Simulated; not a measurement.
# How long does r²SCAN take for C5H4ClFN2?

C5H4ClFN2 (SMILES Cc1cc(F)c(Cl)nn1) has 13 atoms, and is taken here as neutral and with spin multiplicity 1. A run at the r²SCAN-D4/def2-SVP level (150 basis functions) took 2.6 s, on 4 threads of an Arm Neoverse V1. Every run below took under ten seconds.

Neighbour distances include: C–Cl 1.71 Å, C–F 1.34 Å, N–N 1.30 Å, C–N 1.31 to 1.32 Å. Single points, computed with an electronic-structure code. Each one ran with 4 threads of an Arm Neoverse V1.
- r²SCAN-D4 (def2-SVP, 150 functions; no search from other starts): 2.6 s; energy −861.75789 hartree
- HF (STO-3G, 53 functions): 0.26 s; energy −849.39354 hartree

No cost ratio is given, since the runs differ in settings.

The r²SCAN-D4/def2-SVP run was launched with `dft run input.yaml --threads 4 --pin off --max-ram 7830MiB --events-out events.jsonl --progress --plain --runs-dir runs`.

Times are wall-clock times, each measured once on a host shared with other jobs, which makes it rough. The program was a development build of December 2026, and later builds may differ in speed. Unless noted, its times include a search for a lower state from other starts. The results hold for the settings shown, and need not be converged.
